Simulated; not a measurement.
# The cost of calculations on CH4OSZn

CH4OSZn (SMILES C[S][Zn][OH]) has 8 atoms, and is taken here as neutral and with spin multiplicity 1. A run at the CCSD(T)/def2-TZVPP level (224 basis functions) took 52 s, on 4 threads of an Intel Xeon Platinum 8488C (Sapphire Rapids). Every run below took under a minute.

Neighbour distances include: Zn–S 2.15 Å, Zn–O 1.78 Å, C–S 1.82 Å, O–H 0.96 Å. Single points, run with an electronic-structure code. Hardware for each run: 4 threads of an Intel Xeon Platinum 8488C (Sapphire Rapids).

| Method | Basis | Energy (hartree) | Correlation energy (hartree) | HOMO–LUMO gap (eV) | Dipole (D) | Wall time | Notes |
| --- | --- | --- | --- | --- | --- | --- | --- |
| PBE-D4 | def2-TZVPP (224 functions) | −2292.86886 | – | 3.94 | 1.86 | 1.6 s | also forces |
| r²SCAN-D4 | def2-TZVPP (224 functions) | −2293.33535 | – | 4.50 | 1.93 | 2.5 s | also forces |
| PBE0-D4 | def2-TZVPP (224 functions) | −2292.92234 | – | 5.97 | – | 1.9 s |  |
| ωB97M-V | def2-TZVPP (224 functions) | −2293.26914 | – | 9.73 | 1.89 | 6.0 s | also forces |
| ωB97X-V | def2-TZVPP (224 functions) | −2293.16808 | – | 10.19 | – | 4.2 s |  |
| B2PLYP | def2-TZVPP (224 functions) | −2292.94353 | – | – | – | 3.6 s | 16 frozen orbitals |
| MP2 | def2-QZVPP (404 functions) | −2291.74835 | −1.18937 | – | – | 11 s | 16 frozen orbitals |
| CCSD(T) | def2-TZVPP (224 functions) | −2291.62318 | −1.12432 | – | – | 52 s | 16 frozen orbitals |

On like hardware and at like settings, r²SCAN-D4/def2-TZVPP took about 1.5 times as long as PBE-D4/def2-TZVPP, and ωB97M-V/def2-TZVPP about 3.6 times. No ratio to PBE-D4/def2-TZVPP is drawn for the other higher levels, since the runs differ in settings.

The CCSD(T)/def2-TZVPP run was launched with `dft run in.yaml --threads 4 --pin off --events-out ev --progress --plain --max-ram 10444MiB`.

Times are wall-clock times, each measured once on a shared host, where other jobs can slow it. The program was a development build of December 2026, and later builds may differ in speed. Unless noted, its times include a search for a lower state from other starts. The results hold for the settings shown, and need not be converged.
